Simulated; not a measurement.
# Timings for GeSiH3OF3: HF and r²SCAN

GeSiH3OF3 (SMILES O[SiH](F)[GeH]([F])[F]) has 9 atoms, and is taken here as neutral and with spin multiplicity 1. A run at the r²SCAN-D4/def2-SVP level (121 basis functions) took 1.3 s, on 2 threads of an Intel Xeon 6975P-C (Granite Rapids). Every run below took under ten seconds.

Neighbour distances include: Ge–Si 2.37 Å, Ge–F 1.76 to 1.78 Å, Si–F 1.59 Å, Si–O 1.60 Å. Single points, computed with an electronic-structure code. Each run used 2 threads of an Intel Xeon 6975P-C (Granite Rapids).
- r²SCAN-D4 (def2-SVP, 121 functions; no search from other starts): 1.3 s; energy −2742.38008 hartree, HOMO–LUMO gap 5.74 eV
- HF (STO-3G, 50 functions): 0.22 s; energy −2707.10705 hartree

No ratio is drawn from the two times, since the runs differ in settings.

The r²SCAN-D4/def2-SVP run was launched with `dft run input.yaml --threads 2 --pin off --max-ram 5220MiB --events-out events.jsonl --progress --plain --runs-dir runs`.

Each time is the wall time of a single run on a shared host, where other jobs can slow it. The program was a development build of December 2026, and later builds may differ in speed. Unless noted, its times include a search for a lower state from other starts. Results belong to these settings; their convergence is not shown here.
